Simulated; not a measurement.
C3H6F2Si at 2 levels of theory: results, times and hardware

C3H6F2Si (SMILES C=CC[SiH](F)F) has 12 atoms, and is taken here as neutral and with spin multiplicity 3, which need not be its ground state. A run at the revPBE0-D4/def2-TZVPP level (281 basis functions) took 54 s, on 4 threads of an Arm Neoverse N1. Every run below took under a minute.

Neighbour distances include: Si–F 1.59 Å, Si–C 1.86 Å, C–C 1.33 to 1.49 Å, Si–H 1.48 Å. Single point with forces, computed with an electronic-structure code. Settings: def2-TZVPP (281 functions); unrestricted; density fitting; scalar-relativistic. revPBE0-D4 took 54 s on 4 threads of an Arm Neoverse N1. Result: energy −607.78675 hartree, dipole 1.92 D.

Another geometry was used too. Neighbour distances include: Si–F 1.60 Å, Si–C 1.89 Å, C–C 1.32 to 1.49 Å, Si–H 1.44 Å. Single point, computed with an electronic-structure code. Settings: def2-SVP (118 functions); unrestricted; no search from other starts. r²SCAN-D4 took 4.8 s on 2 threads of an Intel Xeon. Result: energy −606.53875 hartree.

The revPBE0-D4/def2-TZVPP run was launched with:
    dft run in.yaml --threads 4 --pin off --events-out ev --progress --plain --max-ram 10444MiB

Times are wall-clock times, each measured once on a shared host, where other jobs can slow it. The program was a development build of December 2026, and later builds may differ in speed. Unless noted, its times include a search for a lower state from other starts. Results belong to these settings; their convergence is not shown here.
